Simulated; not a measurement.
# How long does r²SCAN take for NaMoF6?

The system is a crystal of composition NaMoF6. A relaxation of cell and atoms at the r²SCAN level (8 atoms, 7×7×7 k mesh) took 83 s, on 2 threads of an Arm Neoverse V2, building on an earlier run.

Starting cell: 8 atoms, space group Fm-3m, edges of 5.843 Å, angles of 60°, 17.63 Å³ per atom. Relaxation of cell and atoms, computed with an electronic-structure code. Further output: DOS, Bader charges, populations and fields on a grid. Settings: plane waves to 500 eV with PAW; a 7×7×7 k mesh; no spin polarisation; started from an earlier run. r²SCAN took 83 s on 2 threads of an Arm Neoverse V2. Result: relaxed volume 17.95 Å³/atom, no gap.

Starting cell: 8 atoms, space group Fm-3m, edges of 5.794 Å, angles of 60°, 17.19 Å³ per atom. Relaxation of cell and atoms, run with an electronic-structure code. Further output: populations. Settings: plane waves to 420 eV with PAW; a 4×4×4 k mesh; spin-polarised. PBE took 94 s on 1 thread of an Intel Xeon at 2.5 GHz (Skylake/Cascade Lake). Result: relaxed volume 18.77 Å³/atom, no gap, net moment 1.00 μB.

The r²SCAN run was launched with `dft run input.yaml --threads 2 --pin off --max-ram 3584MiB --backend cpu --events-out ev --progress --plain --runs-dir out`.

Each time is the wall time of a single run on a host shared with other jobs, which makes it rough. The times of the program are those of a development build of December 2026. With spin, its times can include a search for a lower state. The results hold for the settings shown, and need not be converged.
